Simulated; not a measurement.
# CH6O2Sn at 3 levels of theory: results, times and hardware

CH6O2Sn has 10 atoms, and is taken here as neutral and with spin multiplicity 1. A geometry optimisation at the B3LYP/def2-SVP level (98 basis functions) finished in 31 s, on 2 threads of an Arm Neoverse V1. Every run below took under a minute.

Neighbour distances: Sn–O 2.09 Å, Sn–C 2.30 Å, O–H 0.95 to 0.96 Å, C–H 1.09 Å. No bond of normal length joins CH4OSn and H2O, which come within 2.39 Å. Single points, run with an electronic-structure code. Hardware for each run: 2 threads of an Arm Neoverse V2.

| Method | Basis | Energy (hartree) | Wall time | Notes |
| --- | --- | --- | --- | --- |
| r²SCAN-D4 | def2-SVP (98 functions) | −406.30693 | 1.4 s | no search from other starts; core potential |
| HF | STO-3G (48 functions) | −6151.82103 | 0.32 s |  |

No cost ratio is given, since the runs differ in settings.

Neighbour distances at the start: Sn–O 2.06 Å, Sn–C 2.21 Å, O–H 0.97 to 0.98 Å, C–H 1.10 Å. No bond of normal length joins CH4OSn and H2O, which come within 2.02 Å. Geometry optimisation, computed with an electronic-structure code. Settings: def2-SVP (98 functions); core potential. B3LYP took 31 s on 2 threads of an Arm Neoverse V1. Result: energy −406.41526 hartree, dipole 2.61 D.

The B3LYP/def2-SVP run was launched with `dft run input.yaml --threads 2 --pin off --max-ram 3072MiB --backend cpu --events-out ev --progress --plain --runs-dir out`.

Times are wall-clock times, each measured once on a shared host, where other jobs can slow it. The times of the program are those of a development build of December 2026. Unless noted, its times include a search for a lower state from other starts. Results belong to these settings; their convergence is not shown here.
